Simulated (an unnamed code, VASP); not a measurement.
# Sn31C32 at 2 levels of theory: results, times and hardware

The system is a supercell of composition Sn31C32 with a charge of −4 per cell. A run at the HSE06 level (63 atoms, 1×1×1 shifted k mesh) took 17 s in the unnamed code, on one NVIDIA GB200 GPU and 8 threads of an Arm Neoverse V2.

Cell: 63 atoms, edges of 10.068 Å, angles of 90°, 16.20 Å³ per atom. Single point with forces, populations and analysis of states, run with the unnamed code. Settings: plane waves to 420 eV with PAW; a 1×1×1 shifted k mesh; no spin polarisation; symmetry off. HSE06 took 17 s on one NVIDIA GB200 GPU and 8 threads of an Arm Neoverse V2. Result: gap 1.90 eV, largest force 0.229 eV/Å.

The cell is the same as above. Single point with forces, stress and fields on a grid, run with VASP 6.6.1. Settings: plane waves to 520 eV with PAW (C, Sn_d); a 1×1×1 shifted k mesh; no spin polarisation; symmetry off; PBEsol with 1 MPI rank on an Intel Xeon 6975P-C (Granite Rapids). Result: largest force 0.030 eV/Å.

The HSE06 run was launched with `dft run in.yaml --threads 8 --pin off --max-ram 118750MiB --runs-dir r --events-out ev --progress --plain --backend cuda --devices 0, --max-vram 170GiB`.

Each time is the wall time of a single run on a host shared with other jobs, which makes it rough. Other jobs may have used the GPU too. The unnamed code was a development build of December 2026, and later builds may differ in speed. Gaps lie between the cell's highest filled and lowest empty level on the k mesh. The results hold for the settings shown, and need not be converged.
